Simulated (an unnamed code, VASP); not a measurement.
# HgCdS2 at 6 levels of theory: results, times and hardware

The system is a crystal of composition HgCdS2. A run at the G₀W₀@PBE level (4 atoms, 4×4×4 k mesh) finished in 86 s in the unnamed code, on one NVIDIA H100 GPU and 2 threads of an AMD EPYC 7R13 (Zen 3).

Cell: 4 atoms, space group R3m, edges of 7.218 Å, angles of 33.7°, 25.72 Å³ per atom. Single points, computed with the unnamed code. Settings: no spin polarisation.

| Method | Basis | k mesh | Gap (eV) | Pressure (GPa) | Largest force (eV/Å) | Wall time | Hardware | Notes |
| --- | --- | --- | --- | --- | --- | --- | --- | --- |
| PBE | PAW, 420 eV | 8×8×8 | 0.18 | 1.5 | 0.010 | 8.8 s | 2 threads, Arm Neoverse V2 | also forces, stress and bands on a path |
| r²SCAN | PAW, 500 eV | 6×6×6 | 0.51 | 0.0 | 0.003 | 4.1 s | 4 threads, Intel Xeon 6975P-C (Granite Rapids) | also forces and stress |
| HSE06 | PAW, 420 eV | 4×4×4 | 1.10 | 0.1 | 0.065 | 23 s | 4 threads, Intel Xeon 6975P-C (Granite Rapids) | also forces and stress |
| G₀W₀@HSE06 | PAW, 420 eV | 4×4×4 | 1.21 | – | – | 80 s | 1 × NVIDIA H100 + 2 threads, AMD EPYC 7R13 (Zen 3) | 564 empty bands; screening to 180 eV; contour deformation |
| G₀W₀@PBE | PAW, 420 eV | 4×4×4 | 0.61 | – | – | 86 s | 1 × NVIDIA H100 + 2 threads, AMD EPYC 7R13 (Zen 3) | 1094 empty bands; screening to 260 eV; contour deformation |
| G₀W₀@PBE0 | PAW, 420 eV | 4×4×4 | 1.44 | – | – | 73 s | 1 × NVIDIA H100 + 2 threads, AMD EPYC 7R13 (Zen 3) | 564 empty bands; screening to 180 eV; contour deformation |

No ratio to PBE is drawn for the higher levels, since the runs differ in hardware and settings. The 1.21 eV of G₀W₀@HSE06 is a quasiparticle gap; its starting point has 1.10 eV.

Starting cell: 4 atoms, space group R3m, edges of 7.286 Å, angles of 33.6°, 26.44 Å³ per atom. Relaxation of cell and atoms, run with VASP 6.6.1. Settings: plane waves to 550 eV with PAW (Cd, Hg, S); a 6×6×6 k mesh; no spin polarisation. Result: relaxed volume 25.84 Å³/atom, gap 0.49 eV.

r²SCAN includes a first relaxation with PBE.

Each step of the r²SCAN (VASP) run was launched with `mpirun -np 1 vasp_std > vasp.out`.

Each time is the wall time of a single run on a shared host, where other jobs can slow it. Other jobs may have used the GPU too. The unnamed code was a development build of December 2026, and later builds may differ in speed. Gaps are read on the k mesh, which can miss the band edges. Results belong to these settings; their convergence is not shown here.
